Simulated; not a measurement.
# How long does HSE06 take for Ga46SiO72?

The system is a supercell of composition Ga46SiO72. A run at the HSE06 level (119 atoms, 1×1×1 shifted k mesh) took 78 s, on one NVIDIA GB200 GPU and 8 threads of an Arm Neoverse V2.

Cell: 119 atoms, edges of 12.277, 9.142 and 11.621 Å, angles of 90°, 103.7° and 90°, 10.65 Å³ per atom. Single point with forces, populations and analysis of states, computed with an electronic-structure code. Settings: plane waves to 420 eV with PAW; a 1×1×1 shifted k mesh; no spin polarisation; symmetry off. HSE06 took 78 s on one NVIDIA GB200 GPU and 8 threads of an Arm Neoverse V2. Result: gap 0.46 eV, largest force 0.497 eV/Å.

At one k point in this cell, the results of HSE06 may be off.

Starting cell: 119 atoms, edges of 12.277, 9.142 and 11.621 Å, angles of 90°, 103.7° and 90°, 10.65 Å³ per atom. Its atoms' positions may differ from those above. Relaxation of the atoms, run with an electronic-structure code. Further output: populations. Settings: plane waves to 420 eV with PAW; a 1×1×1 shifted k mesh; no spin polarisation; symmetry off. PBEsol took 11 s on one NVIDIA GB200 GPU and 8 threads of an Arm Neoverse V2. Result: gap 0.05 eV.

The HSE06 run was launched with `dft run in.yaml --threads 8 --pin off --max-ram 118750MiB --runs-dir r --events-out ev --progress --plain --backend cuda --devices 0, --max-vram 170GiB`.

Times are wall-clock times, each measured once on a shared host, where other jobs can slow it. Other jobs may have used the GPU too. The times of the program are those of a development build of December 2026. Gaps lie between the cell's highest filled and lowest empty level on the k mesh. The results hold for the settings shown, and need not be converged.
